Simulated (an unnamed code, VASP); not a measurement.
# The cost of calculations on Al4Ge4As4

The system is an interface cell of composition Al4Ge4As4. A run at the HSE06 level (12 atoms, 4×3×1 k mesh) took 12 min in VASP, with 4 MPI ranks on an Intel Xeon Platinum 8375C (Ice Lake).

Cell: 12 atoms, edges of 4.012, 5.674 and 12.090 Å, angles of 90°. Single points with forces and stress, computed with VASP 6.6.1. Settings: plane waves to 410 eV with PAW (Al, As, Ge_d); no spin polarisation.
- PBEsol (6×4×2 mesh): 3.5 min with 1 MPI rank on an AMD EPYC (Zen 5); gap 0.81 eV, largest force 0.031 eV/Å
- HSE06 (4×3×1 mesh; PRECFOCK = Fast): 12 min with 4 MPI ranks on an Intel Xeon Platinum 8375C (Ice Lake); gap 1.52 eV, largest force 0.064 eV/Å

No cost ratio is given, since the runs differ in hardware and settings. The time of HSE06 includes a first step with PBE, which took 28 s.

The cell is the same as above. Single point with forces, populations and analysis of states, run with the unnamed code. Settings: plane waves to 420 eV with PAW; a 4×3×1 k mesh; no spin polarisation. HSE06 result: gap 1.50 eV, largest force 0.065 eV/Å.

Each step of the HSE06 (VASP) run was launched with `mpirun -np 4 vasp_std > vasp.out`.

Each time is the wall time of a single run on a host shared with other jobs, which makes it rough. Gaps lie between the cell's highest filled and lowest empty level on the k mesh. Results belong to these settings; their convergence is not shown here.
